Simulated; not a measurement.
# How long does r²SCAN take for CH2GaMgN?

CH2GaMgN has 6 atoms, and is taken here as neutral and with spin multiplicity 1. A run at the r²SCAN-D4/def2-SVP level (88 basis functions) took 3.3 s, on 2 threads of an Intel Xeon at 2.5 GHz (Skylake/Cascade Lake).

Neighbour distances include: Mg–Ga 2.78 Å, Ga–C 2.19 Å, Mg–N 2.07 Å, Mg–C 2.68 Å. Single points, computed with an electronic-structure code. Each one ran with 2 threads of an Intel Xeon at 2.5 GHz (Skylake/Cascade Lake).
- r²SCAN-D4 (def2-SVP, 88 functions; no search from other starts): 3.3 s; energy −2218.45791 hartree, HOMO–LUMO gap 3.51 eV
- HF (STO-3G, 39 functions): 2.6 s; energy −2190.15173 hartree

No cost ratio is given, since the runs differ in settings.

The r²SCAN-D4/def2-SVP run was launched with `dft run input.yaml --threads 2 --pin off --max-ram 4350MiB --events-out events.jsonl --progress --plain --runs-dir runs`.

Times are wall-clock times, each measured once on a host shared with other jobs, which makes it rough. The program was a development build of December 2026, and later builds may differ in speed. Unless noted, its times include a search for a lower state from other starts. The results hold for the settings shown, and need not be converged.
